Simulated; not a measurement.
Si15C16Se at 2 levels of theory: results, times and hardware

The system is a supercell of composition Si15C16Se. A run at the HSE06 level (32 atoms, 1×1×1 shifted k mesh) took 17 s, on one NVIDIA H100 GPU and 4 threads of an AMD EPYC 7R13 (Zen 3).

Cell: 32 atoms, edges of 6.156, 6.156 and 10.076 Å, angles of 90°, 90° and 120°, 10.33 Å³ per atom. Single points with forces, populations and analysis of states, computed with an electronic-structure code. Settings: a 1×1×1 shifted k mesh; no spin polarisation; symmetry off.

Method  Basis        Gap (eV)  Largest force (eV/Å)  Wall time  Hardware
r²SCAN  PAW, 500 eV  1.73      0.400                 9.9 s      4 threads, AMD EPYC 7R13 (Zen 3)
HSE06   PAW, 420 eV  –         0.457                 17 s       1 × NVIDIA H100 + 4 threads, AMD EPYC 7R13 (Zen 3)

No cost ratio is given, since the runs differ in hardware and settings. At one k point in this cell, the results of HSE06 may be off.

The HSE06 run was launched with:
    dft run in.yaml --threads 4 --pin off --max-ram 61750MiB --runs-dir r --events-out ev --progress --plain --backend cuda --devices 0, --max-vram 37GiB

Times are wall-clock times, each measured once on a host shared with other jobs, which makes it rough. Other jobs may have used the GPU too. The program was a development build of December 2026, and later builds may differ in speed. Gaps lie between the cell's highest filled and lowest empty level on the k mesh. The 1×1×1 mesh is coarse, and a denser one would cost more. Results belong to these settings; their convergence is not shown here.
